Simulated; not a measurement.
# C4H6FNSi: results and run times by method

C4H6FNSi (SMILES N[SiH]1C=CC=C1F) has 13 atoms, and is taken here as neutral and with spin multiplicity 1. A run at the r²SCAN-D4/def2-SVP level (132 basis functions) took 2.6 s, on 2 threads of an Intel Xeon Platinum 8375C (Ice Lake). Every run below took under ten seconds.

Neighbour distances include: Si–N 1.72 Å, Si–C 1.89 to 1.90 Å, C–F 1.35 Å, C–C 1.34 to 1.46 Å. Single points, run with an electronic-structure code. Each one ran with 2 threads of an Intel Xeon Platinum 8375C (Ice Lake).
- r²SCAN-D4 (def2-SVP, 132 functions; no search from other starts): 2.6 s; energy −599.58540 hartree, HOMO–LUMO gap 3.22 eV
- HF (STO-3G, 45 functions): 0.42 s; energy −590.45902 hartree

No cost ratio is given, since the runs differ in settings.

The r²SCAN-D4/def2-SVP run was launched with `dft run input.yaml --threads 2 --pin off --max-ram 5220MiB --events-out events.jsonl --progress --plain --runs-dir runs`.

Each time is the wall time of a single run on a shared host, where other jobs can slow it. The times of the program are those of a development build of December 2026. Unless noted, its times include a search for a lower state from other starts. Results belong to these settings; their convergence is not shown here.
